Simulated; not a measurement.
# The cost of calculations on C2H7BMgO

C2H7BMgO (SMILES B[O][Mg][CH2]C) has 12 atoms, and is taken here as neutral and with spin multiplicity 1. A run at the r²SCAN-D4/def2-SVP level (109 basis functions) took 4.2 s, on 2 threads of an Intel Xeon at 2.5 GHz (Skylake/Cascade Lake). Every run below took under ten seconds.

Neighbour distances include: Mg–O 1.75 Å, Mg–C 2.10 Å, B–O 1.31 Å, C–C 1.51 Å. Single points, computed with an electronic-structure code. Hardware for each run: 2 threads of an Intel Xeon at 2.5 GHz (Skylake/Cascade Lake).

| Method | Basis | Energy (hartree) | Wall time | Notes |
| --- | --- | --- | --- | --- |
| r²SCAN-D4 | def2-SVP (109 functions) | −380.27748 | 4.2 s | no search from other starts |
| HF | STO-3G (36 functions) | −374.29696 | 0.89 s |  |

No cost ratio is given, since the runs differ in settings.

The r²SCAN-D4/def2-SVP run was launched with `dft run input.yaml --threads 2 --pin off --max-ram 4350MiB --events-out events.jsonl --progress --plain --runs-dir runs`.

Times are wall-clock times, each measured once on a shared host, where other jobs can slow it. The times of the program are those of a development build of December 2026. Unless noted, its times include a search for a lower state from other starts. Results belong to these settings; their convergence is not shown here.
